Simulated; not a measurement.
# How long does PBE0 take for C6H5?

C6H5 (SMILES [C-]#CC1=CCC1) has 11 atoms, and is taken here with a charge of −1 and with spin multiplicity 3, which need not be its ground state. A run at the PBE0/def2-SVPD level (160 basis functions) needed 14 s, on 2 threads of an Intel Xeon at 2.7 GHz. Every run below took under a minute.

Neighbour distances: C–C 1.26 to 1.56 Å, C–H 1.10 to 1.11 Å. Single point, run with an electronic-structure code. Settings: def2-SVPD (160 functions); unrestricted. PBE0 took 14 s on 2 threads of an Intel Xeon at 2.7 GHz. Result: energy −230.97174 hartree.

Another geometry was used too. Neighbour distances: C–C 1.25 to 1.54 Å, C–H 1.08 to 1.10 Å. Single point, computed with an electronic-structure code. Settings: def2-SVPD (160 functions); unrestricted; no search from other starts. r²SCAN-D4 took 4.8 s on 2 threads of an Intel Xeon at 2.7 GHz. Result: energy −231.10898 hartree.

The PBE0 run was launched with `dft run input.yaml --threads 2 --pin off --max-ram 5220MiB --events-out events.jsonl --progress --plain --runs-dir runs`.

Times are wall-clock times, each measured once on a shared host, where other jobs can slow it. The times of the program are those of a development build of December 2026. Unless noted, its times include a search for a lower state from other starts. Results belong to these settings; their convergence is not shown here.
